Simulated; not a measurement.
# Timings for Al3Sb4: PBE, RPA@PBE and more

Al3Sb4 has 7 atoms, and is taken here with a charge of −1 and with spin multiplicity 1. A run at the RPA@PBE/def2-SVPD level (200 basis functions) needed 16 s, on 4 threads of an Arm Neoverse V1, building on an earlier run. Every run below took under five minutes.

Neighbour distances: Sb–Sb 2.83 to 2.92 Å, Al–Sb 2.53 to 3.25 Å, Al–Al 2.60 Å. Single points, run with an electronic-structure code. Hardware for each run: 4 threads of an Arm Neoverse V1.

| Method | Basis | Energy (hartree) | Correlation energy (hartree) | HOMO–LUMO gap (eV) | Wall time | Notes |
| --- | --- | --- | --- | --- | --- | --- |
| PBE-D4 | def2-TZVPD (353 functions) | −1688.24832 | – | 0.98 | 15 s | no search from other starts; core potential; started from an earlier run; also forces |
| revPBE-D4 | def2-TZVPD (353 functions) | −1688.69628 | – | 0.99 | 12 s | no search from other starts; core potential; started from an earlier run |
| r²SCAN-D4 | def2-TZVPD (353 functions) | −1688.93277 | – | 1.11 | 26 s | no search from other starts; core potential; started from an earlier run |
| PBE0-D4 | def2-TZVPD (353 functions) | −1688.34149 | – | 2.13 | 37 s | no search from other starts; core potential; started from an earlier run |
| ωB97M-V | def2-SVPD (200 functions) | −1688.14136 | – | – | 43 s | no search from other starts; core potential |
| B2GP-PLYP | STO-3G (135 functions) | −25729.32647 | – | – | 81 s | 87 frozen orbitals; unrestricted |
| MP2 | def2-SVPD (200 functions) | −1683.45410 | −0.70873 | – | 9.5 s | 31 frozen orbitals; no search from other starts; core potential; started from an earlier run |
| RPA@PBE | def2-SVPD (200 functions) | −1683.76434 | −1.09593 | – | 16 s | 31 frozen orbitals; no search from other starts; core potential; started from an earlier run |

No ratio to PBE-D4/def2-TZVPD is drawn for the higher levels, since the runs differ in settings.

The RPA@PBE/def2-SVPD run was launched with `dft run in.yaml --threads 4 --pin off --events-out ev --progress --plain --max-ram 4787MiB`.

Times are wall-clock times, each measured once on a shared host, where other jobs can slow it. The program was a development build of December 2026, and later builds may differ in speed. Unless noted, its times include a search for a lower state from other starts. Results belong to these settings; their convergence is not shown here.
